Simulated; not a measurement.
# CGeOS: results and run times by method

CGeOS (SMILES [O]1[C]2=[Ge]1[S]2) has 4 atoms, and is taken here as neutral and with spin multiplicity 1. A run at the r²SCAN-D4/def2-SVP level (78 basis functions) finished in 1.2 s, on 1 thread of an Intel Xeon Platinum 8488C (Sapphire Rapids). Every run below took under ten seconds.

Neighbour distances include: Ge–S 2.25 Å, Ge–O 1.88 Å, Ge–C 2.34 Å, C–S 1.79 Å. Single points, run with an electronic-structure code. Each one ran with 1 thread of an Intel Xeon Platinum 8488C (Sapphire Rapids).

| Method | Basis | Energy (hartree) | Wall time | Notes |
| --- | --- | --- | --- | --- |
| r²SCAN-D4 | def2-SVP (78 functions) | −2587.89610 | 1.2 s | no search from other starts |
| HF | STO-3G (37 functions) | −2556.08643 | 0.30 s |  |

No ratio is drawn from the two times, since the runs differ in settings.

The r²SCAN-D4/def2-SVP run was launched with `dft run input.yaml --threads 1 --pin off --max-ram 2610MiB --events-out events.jsonl --progress --plain --runs-dir runs`.

Times are wall-clock times, each measured once on a shared host, where other jobs can slow it. The times of the program are those of a development build of December 2026. Unless noted, its times include a search for a lower state from other starts. Results belong to these settings; their convergence is not shown here.
